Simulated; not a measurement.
# The cost of calculations on CH3F2GaS

CH3F2GaS (SMILES [F][Ga]([F])[CH2]S) has 8 atoms, and is taken here as neutral and with spin multiplicity 1. A run at the CCSD(T)/def2-SVP level (107 basis functions) finished in 14 s, on 2 threads of an Arm Neoverse V1. Every run below took under a minute.

Neighbour distances include: Ga–F 1.74 to 1.75 Å, Ga–C 1.94 Å, C–S 1.83 Å, S–H 1.35 Å. Single points, computed with an electronic-structure code. Each run used 2 threads of an Arm Neoverse V1.

| Method | Basis | Energy (hartree) | Correlation energy (hartree) | Wall time | Notes |
| --- | --- | --- | --- | --- | --- |
| MP2 | def2-TZVPP (225 functions) | −2560.55419 | −1.07468 | 6.6 s | 17 frozen orbitals |
| CCSD(T) | def2-SVP (107 functions) | −2559.68883 | −0.89735 | 14 s | 17 frozen orbitals |

No ratio is drawn from the two times, since the runs differ in settings.

Another geometry was used too. Neighbour distances include: Ga–F 1.77 Å, Ga–C 2.12 Å, C–S 1.78 Å, S–H 1.33 Å. Single point, computed with an electronic-structure code. Settings: def2-SVP (107 functions); no search from other starts. r²SCAN-D4 took 2.5 s on 2 threads of an Arm Neoverse V1. Result: energy −2562.01928 hartree, HOMO–LUMO gap 3.87 eV.

The CCSD(T)/def2-SVP run was launched with `dft run input.yaml --threads 2 --pin off --max-ram 5220MiB --events-out events.jsonl --progress --plain --runs-dir runs`.

Each time is the wall time of a single run on a host shared with other jobs, which makes it rough. The program was a development build of December 2026, and later builds may differ in speed. Unless noted, its times include a search for a lower state from other starts. The results hold for the settings shown, and need not be converged.
